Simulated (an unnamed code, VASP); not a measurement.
# The cost of calculations on CdO2

The system is a crystal of composition CdO2. A run at the B3LYP level (3 atoms, 5×5×4 k mesh) finished in 2.1 min in the unnamed code, on one NVIDIA H100 GPU and 2 threads of an AMD EPYC 7R13 (Zen 3).

Cell: 3 atoms, space group P-3m1, edges of 3.476, 3.476 and 4.148 Å, angles of 90°, 90° and 120°, 14.47 Å³ per atom. Single points with forces and stress, run with the unnamed code. Settings: no spin polarisation.

| Method | Basis | k mesh | Gap (eV) | Pressure (GPa) | Largest force (eV/Å) | Wall time | Hardware | Notes |
| --- | --- | --- | --- | --- | --- | --- | --- | --- |
| PBE | PAW, 420 eV | 9×9×7 | none | −5.5 | 0.064 | 2.4 s | 2 threads, Arm Neoverse V1 | also fields on a grid |
| r²SCAN | PAW, 500 eV | 9×9×7 | none | −9.8 | 0.248 | 6.4 s | 1 thread, Intel Xeon at 2.3 GHz | also fields on a grid |
| HF | PAW, 420 eV | 5×5×4 | none | −10.4 | 1.553 | 2.7 min | 1 × NVIDIA H100 + 2 threads, AMD EPYC 7R13 (Zen 3) |  |
| B3LYP | PAW, 420 eV | 5×5×4 | none | −5.9 | 0.073 | 2.1 min | 1 × NVIDIA H100 + 2 threads, AMD EPYC 7R13 (Zen 3) |  |
| PBE0 | PAW, 420 eV | 5×5×4 | none | −9.5 | 0.095 | 1.9 min | 1 × NVIDIA H100 + 2 threads, AMD EPYC 7R13 (Zen 3) |  |
| PBEsol0 | PAW, 420 eV | 5×5×4 | none | −13.4 | 0.258 | 3.7 min | 1 × NVIDIA H100 + 2 threads, AMD EPYC 7R13 (Zen 3) |  |

No ratio to PBE is drawn for the higher levels, since the runs differ in hardware and settings.

The starting cell is the same as above. Relaxations of cell and atoms, run with VASP 6.6.1. Settings: plane waves to 600 eV with PAW (Cd, O); no spin polarisation.

| Method | k mesh | Relaxed volume (Å³/atom) | Gap (eV) |
| --- | --- | --- | --- |
| PBEsol | 15×15×11 | 11.75 | none |
| r²SCAN | 9×9×6 | 12.03 | none |

The starting cell is the same as at the start above. Relaxations of cell and atoms, run with the unnamed code. Settings: plane waves to 420 eV with PAW; no spin polarisation.

| Method | k mesh | Relaxed volume (Å³/atom) | Gap (eV) | Wall time | Hardware |
| --- | --- | --- | --- | --- | --- |
| PBE | 9×9×7 | 12.52 | none | 21 s | 2 threads, Intel Xeon at 2.7 GHz |
| HSE06 | 6×6×4 | 11.95 | none | 2.0 min | 1 × NVIDIA H100 + 2 threads, AMD EPYC 7R13 (Zen 3) |

No ratio is drawn from the two times, since the runs differ in hardware and settings.

Each step of the r²SCAN (VASP) run was launched with `mpirun -np 1 vasp_std > vasp.out`.

Times are wall-clock times, each measured once on a host shared with other jobs, which makes it rough. Other jobs may have used the GPU too. The unnamed code was a development build of December 2026, and later builds may differ in speed. The results hold for the settings shown, and need not be converged.
